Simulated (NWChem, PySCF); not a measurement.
# The cost of calculations on C2H3O2P

C2H3O2P (SMILES O=C=PCO) has 8 atoms, and is taken here as neutral and with spin multiplicity 1. An NMR calculation at the PBE0/pcSseg-1 level (107 basis functions) took 10 s in PySCF, on 1 thread of an Arm Neoverse V1.

Neighbour distances: C–P 1.64 to 1.92 Å, C–O 1.16 to 1.39 Å, O–H 0.97 Å, C–H 1.09 to 1.10 Å. NMR calculation with field gradients, a triplet excitation and fields on a grid, computed with PySCF 2.14.0 (with in-house routines). Settings: pcSseg-1 (107 functions); density fitting. PBE0 took 10 s on 1 thread of an Arm Neoverse V1. Result: mean C shielding 44.1 ppm, mean H shielding 27.95 ppm, HOMO–LUMO gap 4.88 eV.

Another geometry was used too. Neighbour distances: C–P 1.64 to 1.90 Å, C–O 1.16 to 1.40 Å, O–H 0.96 Å, C–H 1.10 Å. Single point with forces, computed with NWChem 7.3.0. Settings: 3-21G (55 functions), HF. Result: energy −564.87054 hartree, HOMO–LUMO gap 11.10 eV, dipole 3.18 D.

Times are wall-clock times, each measured once on a host shared with other jobs, which makes it rough. The results hold for the settings shown, and need not be converged.
